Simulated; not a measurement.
# Timings for C3H4CaLi: HF and r²SCAN

C3H4CaLi has 9 atoms, and is taken here as neutral and with spin multiplicity 2. A run at the r²SCAN-D4/def2-SVP level (95 basis functions) finished in 5.4 s, on 2 threads of an Arm Neoverse V1. Every run below took under ten seconds.

Neighbour distances include: Ca–C 2.39 to 3.15 Å, Li–Ca 2.89 Å, C–C 1.31 to 1.57 Å, Li–C 2.09 to 2.29 Å. Single points, computed with an electronic-structure code. Settings: unrestricted. Each run used 2 threads of an Arm Neoverse V1.
- r²SCAN-D4 (def2-SVP, 95 functions; no search from other starts): 5.4 s; energy −801.39584 hartree
- HF (STO-3G, 37 functions): 0.72 s; energy −791.69078 hartree

No ratio is drawn from the two times, since the runs differ in settings. ⟨S²⟩ of the unrestricted determinant reaches 0.97, against 0.75 for a pure spin state.

The r²SCAN-D4/def2-SVP run was launched with `dft run input.yaml --threads 2 --pin off --max-ram 4350MiB --events-out events.jsonl --progress --plain --runs-dir runs`.

Times are wall-clock times, each measured once on a host shared with other jobs, which makes it rough. The program was a development build of December 2026, and later builds may differ in speed. Unless noted, its times include a search for a lower state from other starts. The results hold for the settings shown, and need not be converged.
